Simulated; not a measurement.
# What PBEsol and HSE06 cost for CuCd15Si16P32

The system is a supercell of composition CuCd15Si16P32. A run at the HSE06 level (64 atoms, 1×1×1 shifted k mesh) took 75 s, on one NVIDIA GB300 GPU and 8 threads of an Arm Neoverse V2. Every run below took under five minutes.

Cell: 64 atoms, edges of 11.289, 11.289 and 10.501 Å, angles of 90°, 20.91 Å³ per atom. Single point with forces, populations and analysis of states, computed with an electronic-structure code. Settings: plane waves to 420 eV with PAW; a 1×1×1 shifted k mesh; spin-polarised; symmetry off. HSE06 took 75 s on one NVIDIA GB300 GPU and 8 threads of an Arm Neoverse V2. Result: largest force 0.570 eV/Å.

At one k point in this cell, the results of HSE06 may be off. The forces show that the atoms are well away from equilibrium.

Starting cell: 64 atoms, edges of 11.289, 11.289 and 10.501 Å, angles of 90°, 20.91 Å³ per atom. Its atoms' positions may differ from those above. Relaxation of the atoms, computed with an electronic-structure code. Further output: populations. Settings: plane waves to 420 eV with PAW; a 1×1×1 shifted k mesh; spin-polarised; symmetry off. PBEsol took 9.7 s on one NVIDIA GB300 GPU and 8 threads of an Arm Neoverse V2. Result: gap 0.12 eV, net moment 0.99 μB.

The HSE06 run was launched with `dft run in.yaml --threads 8 --pin off --max-ram 118750MiB --runs-dir r --events-out ev --progress --plain --backend cuda --devices 0,`.

Times are wall-clock times, each measured once on a host shared with other jobs, which makes it rough. Other jobs may have used the GPU too. The times of the program are those of a development build of December 2026. With spin, its times can include a search for a lower state. Gaps lie between the cell's highest filled and lowest empty level on the k mesh. The results hold for the settings shown, and need not be converged.
